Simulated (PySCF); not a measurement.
# How long does PBE0 take for C6H7F2N?

C6H7F2N (SMILES Cn1ccc(C(F)F)c1) has 16 atoms, and is taken here as neutral and with spin multiplicity 1. An NMR calculation at the PBE0/pcSseg-1 level (188 basis functions) finished in 30 s in PySCF, on 1 thread of an Arm Neoverse V1. Every run below took under a minute.

Neighbour distances: C–F 1.36 Å, C–N 1.35 to 1.44 Å, C–C 1.37 to 1.48 Å, C–H 1.07 to 1.10 Å. NMR calculations, run with PySCF 2.14.0 (with in-house routines). Settings: pcSseg-1 (188 functions); density fitting. Each run used 1 thread of an Arm Neoverse V1.

| Method | Mean C shielding (ppm) | Mean H shielding (ppm) | HOMO–LUMO gap (eV) | Wall time | Notes |
| --- | --- | --- | --- | --- | --- |
| KT3 | 84.4 | 26.38 | 4.96 | 42 s |  |
| PBE0 | 79.1 | 26.25 | 6.94 | 30 s | also field gradients |

No ratio is drawn from the two times, since the runs differ in settings.

Each time is the wall time of a single run on a host shared with other jobs, which makes it rough. Results belong to these settings; their convergence is not shown here.
